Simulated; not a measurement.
# What PBE and r²SCAN cost for Ba4Nb

The system is a crystal of composition Ba4Nb. A run at the r²SCAN level (5 atoms, 4×4×8 k mesh) needed 4.0 min, on 1 thread of an Intel Xeon Platinum 8259CL (Cascade Lake). Every run below took under ten minutes.

Starting cell: 5 atoms, space group Cmmm, edges of 8.100, 8.100 and 3.900 Å, angles of 90°, 90° and 96.9°, 50.80 Å³ per atom. Relaxation of cell and atoms, computed with an electronic-structure code. Further output: populations and fields on a grid. Settings: plane waves to 420 eV with PAW; a 4×4×8 k mesh; spin-polarised. PBE took 6.7 min on 1 thread of an Intel Xeon Platinum 8259CL (Cascade Lake). Result: relaxed volume 53.57 Å³/atom, no gap, net moment 1.83 μB.

Another cell: 5 atoms, space group Cmmm, edges of 8.142, 8.142 and 4.090 Å, angles of 90°, 90° and 99°, 53.57 Å³ per atom. Single point with forces, stress and populations, computed with an electronic-structure code. Settings: plane waves to 500 eV with PAW; a 4×4×8 k mesh; spin-polarised. r²SCAN took 4.0 min on 1 thread of an Intel Xeon Platinum 8259CL (Cascade Lake). Result: no gap, pressure 0.4 GPa, largest force 0.043 eV/Å, net moment 2.67 μB.

The r²SCAN run was launched with `dft run input.yaml --threads 1 --pin off --max-ram 2560MiB --backend cpu --events-out ev --progress --plain --runs-dir out`.

Each time is the wall time of a single run on a shared host, where other jobs can slow it. The times of the program are those of a development build of December 2026. With spin, its times can include a search for a lower state. Some runs may not have reached the lowest state. Results belong to these settings; their convergence is not shown here.
